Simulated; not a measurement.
TaAl: results and run times by method

The system is a crystal of composition TaAl. A run at the r²SCAN level (2 atoms, 16×16×10 k mesh) needed 7.8 s, on 1 thread of an Intel Xeon Platinum 8488C (Sapphire Rapids).

Cell: 2 atoms, space group P4/mmm, edges of 2.833, 2.833 and 4.190 Å, angles of 90°, 16.81 Å³ per atom. Single points with forces and stress, run with an electronic-structure code. Settings: a 16×16×10 k mesh; no spin polarisation. Hardware for each run: 1 thread of an Intel Xeon Platinum 8488C (Sapphire Rapids).

Method  Basis        Gap (eV)  Pressure (GPa)  Wall time  Notes
PBE     PAW, 420 eV  none      0.0             29 s       also bands on a path, DOS, Bader charges, populations and fields on a grid
r²SCAN  PAW, 500 eV  none      −2.5            7.8 s

No ratio is drawn from the two times, since the runs differ in settings.

The r²SCAN run was launched with:
    dft run input.yaml --threads 1 --pin off --max-ram 2560MiB --backend cpu --events-out ev --progress --plain --runs-dir out

Times are wall-clock times, each measured once on a shared host, where other jobs can slow it. The program was a development build of December 2026, and later builds may differ in speed. Results belong to these settings; their convergence is not shown here.
